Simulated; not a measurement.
# The cost of calculations on GaAlSi2H3Cl

GaAlSi2H3Cl has 8 atoms, and is taken here as neutral and with spin multiplicity 1. A run at the r²SCAN-D4/def2-SVP level (119 basis functions) took 3.6 s, on 2 threads of an Intel Xeon Platinum 8259CL (Cascade Lake).

Neighbour distances include: Ga–Cl 2.46 Å, Ga–Si 2.83 Å, Al–Cl 2.18 Å, Si–Si 2.24 Å. Single points, run with an electronic-structure code. Each run used 2 threads of an Intel Xeon Platinum 8259CL (Cascade Lake).

| Method | Basis | Energy (hartree) | HOMO–LUMO gap (eV) | Wall time | Notes |
| --- | --- | --- | --- | --- | --- |
| r²SCAN-D4 | def2-SVP (119 functions) | −3207.48422 | 1.29 | 3.6 s | no search from other starts |
| HF | STO-3G (57 functions) | −3167.27843 | – | 6.3 s |  |

No cost ratio is given, since the runs differ in settings.

The r²SCAN-D4/def2-SVP run was launched with `dft run input.yaml --threads 2 --pin off --max-ram 4350MiB --events-out events.jsonl --progress --plain --runs-dir runs`.

Each time is the wall time of a single run on a shared host, where other jobs can slow it. The program was a development build of December 2026, and later builds may differ in speed. Unless noted, its times include a search for a lower state from other starts. The results hold for the settings shown, and need not be converged.
